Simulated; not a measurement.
What HF and r²SCAN cost for C5H3Cl2N

C5H3Cl2N (SMILES N#CCC#CC(Cl)Cl) has 11 atoms, and is taken here as neutral and with spin multiplicity 1. A run at the r²SCAN-D4/def2-SVP level (135 basis functions) finished in 1.5 s, on 4 threads of an Arm Neoverse V2. Every run below took under ten seconds.

Neighbour distances: C–Cl 1.79 Å, C–N 1.14 Å, C–C 1.20 to 1.45 Å, C–H 1.09 to 1.10 Å. Single points, run with an electronic-structure code. Each one ran with 4 threads of an Arm Neoverse V2.

Method     Basis                     Energy (hartree)  Wall time  Notes
r²SCAN-D4  def2-SVP (135 functions)  −1166.70725       1.5 s      no search from other starts
HF         STO-3G (51 functions)     −1151.55396       0.14 s

No ratio is drawn from the two times, since the runs differ in settings.

The r²SCAN-D4/def2-SVP run was launched with:
    dft run input.yaml --threads 4 --pin off --max-ram 7830MiB --events-out events.jsonl --progress --plain --runs-dir runs

Each time is the wall time of a single run on a host shared with other jobs, which makes it rough. The program was a development build of December 2026, and later builds may differ in speed. Unless noted, its times include a search for a lower state from other starts. The results hold for the settings shown, and need not be converged.
